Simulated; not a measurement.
# Timings for AlBNH4Cl: HF and r²SCAN

AlBNH4Cl has 8 atoms, and is taken here as neutral and with spin multiplicity 1. A run at the r²SCAN-D4/def2-SVP level (84 basis functions) needed 1.7 s, on 2 threads of an Intel Xeon Platinum 8259CL (Cascade Lake). Every run below took under ten seconds.

Neighbour distances include: Al–Cl 2.03 Å, Al–N 1.79 Å, B–N 1.26 Å, Al–H 1.53 Å. No bond of normal length joins AlBNH2Cl, H and H, which come within 0.82 Å. Single points, computed with an electronic-structure code. Each run used 2 threads of an Intel Xeon Platinum 8259CL (Cascade Lake).
- r²SCAN-D4 (def2-SVP, 84 functions; no search from other starts): 1.7 s; energy −784.32001 hartree, HOMO–LUMO gap 5.40 eV
- HF (STO-3G, 32 functions): 0.20 s; energy −774.12026 hartree

No ratio is drawn from the two times, since the runs differ in settings.

The r²SCAN-D4/def2-SVP run was launched with `dft run input.yaml --threads 2 --pin off --max-ram 4350MiB --events-out events.jsonl --progress --plain --runs-dir runs`.

Times are wall-clock times, each measured once on a host shared with other jobs, which makes it rough. The times of the program are those of a development build of December 2026. Unless noted, its times include a search for a lower state from other starts. The results hold for the settings shown, and need not be converged.
